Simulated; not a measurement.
# The cost of calculations on C10H8O

C10H8O (SMILES Oc1cccc2ccccc12) has 19 atoms, and is taken here as neutral and with spin multiplicity 3, which need not be its ground state. A run at the B3LYP-D4/def2-TZVP level (389 basis functions) needed 1.8 min, on 4 threads of an Intel Xeon at 2.5 GHz (Skylake/Cascade Lake). Every run below took under five minutes.

Neighbour distances: C–O 1.36 Å, C–C 1.37 to 1.43 Å, O–H 0.96 Å, C–H 1.08 Å. Single point with forces, run with an electronic-structure code. Settings: def2-TZVP (389 functions); unrestricted. B3LYP-D4 took 1.8 min on 4 threads of an Intel Xeon at 2.5 GHz (Skylake/Cascade Lake). Result: energy −461.21508 hartree, dipole 0.20 D.

Another geometry was used too. Neighbour distances: C–O 1.35 Å, C–C 1.37 to 1.42 Å, O–H 0.96 Å, C–H 1.08 to 1.09 Å. Single point, run with an electronic-structure code. Settings: x2c-TZVPPall (453 functions); unrestricted. LDA took 8.5 s on one NVIDIA H100 GPU and 4 threads of an AMD EPYC 7R13 (Zen 3). Result: energy −457.30917 hartree.

The B3LYP-D4/def2-TZVP run was launched with `dft run input.yaml --threads 4 --pin off --max-ram 11264MiB --backend cpu --events-out ev --progress --plain --runs-dir out`.

Each time is the wall time of a single run on a host shared with other jobs, which makes it rough. Other jobs may have used the GPU too. The times of the program are those of a development build of December 2026. Unless noted, its times include a search for a lower state from other starts. The results hold for the settings shown, and need not be converged.
